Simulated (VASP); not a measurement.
Ti12TeO23: results and run times by method

The system is a supercell of composition Ti12TeO23. A run at the r²SCAN level (36 atoms, 3×3×2 k mesh) took 5.8 min in VASP, on one NVIDIA H100 GPU and 4 MPI ranks on an AMD EPYC 7R13 (Zen 3).

Cell: 36 atoms, edges of 6.505, 6.505 and 8.878 Å, angles of 90°, 10.44 Å³ per atom. Single points with forces and stress, run with VASP 6.6.1. Settings: a 3×3×2 k mesh; no spin polarisation.

Method  Basis                       Gap (eV)  Pressure (GPa)  Largest force (eV/Å)  Wall time  Hardware                                              Notes
PBE     PAW (O, Te, Ti_sv), 520 eV  0.33      17.2            0.125                 16 min     1 MPI rank, Intel Xeon
r²SCAN  PAW (O, Te, Ti_sv), 580 eV  0.46      13.1            0.406                 5.8 min    1 × NVIDIA H100 + 4 MPI ranks, AMD EPYC 7R13 (Zen 3)  also field gradients

No cost ratio is given, since the runs differ in hardware and settings. The time of r²SCAN includes a first step with PBE, which took 2.1 min. A busy host probably lengthened the run of r²SCAN.

Each step of the r²SCAN run was launched with:
    mpirun -np 4 vasp_std > vasp.out

Each time is the wall time of a single run on a host shared with other jobs, which makes it rough. Other jobs may have used the GPU too. Gaps lie between the cell's highest filled and lowest empty level on the k mesh. Results belong to these settings; their convergence is not shown here.
